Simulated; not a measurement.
# Timings for TiP2: PBE and r²SCAN

The system is a crystal of composition TiP2. A run at the r²SCAN level (12 atoms, 6×10×4 k mesh) took 75 s, on 1 thread of an Intel Xeon 6975P-C (Granite Rapids). Every run below took under five minutes.

Cell: 12 atoms, space group Pnma, edges of 6.170, 3.349 and 8.265 Å, angles of 90°, 14.23 Å³ per atom. Single points with forces and stress, computed with an electronic-structure code. Settings: no spin polarisation.

| Method | Basis | k mesh | Gap (eV) | Pressure (GPa) | Largest force (eV/Å) | Wall time | Hardware | Notes |
| --- | --- | --- | --- | --- | --- | --- | --- | --- |
| PBE | PAW, 420 eV | 4×6×2 | none | 0.6 | 0.181 | 4.4 s | 1 thread, AMD EPYC 9B45 (Zen 5) |  |
| r²SCAN | PAW, 500 eV | 6×10×4 | none | −0.1 | 0.040 | 75 s | 1 thread, Intel Xeon 6975P-C (Granite Rapids) | also populations and field gradients |

No ratio is drawn from the two times, since the runs differ in hardware and settings.

The r²SCAN run was launched with `dft run input.yaml --threads 1 --pin off --max-ram 2560MiB --backend cpu --events-out ev --progress --plain --runs-dir out`.

Times are wall-clock times, each measured once on a shared host, where other jobs can slow it. The times of the program are those of a development build of December 2026. Results belong to these settings; their convergence is not shown here.
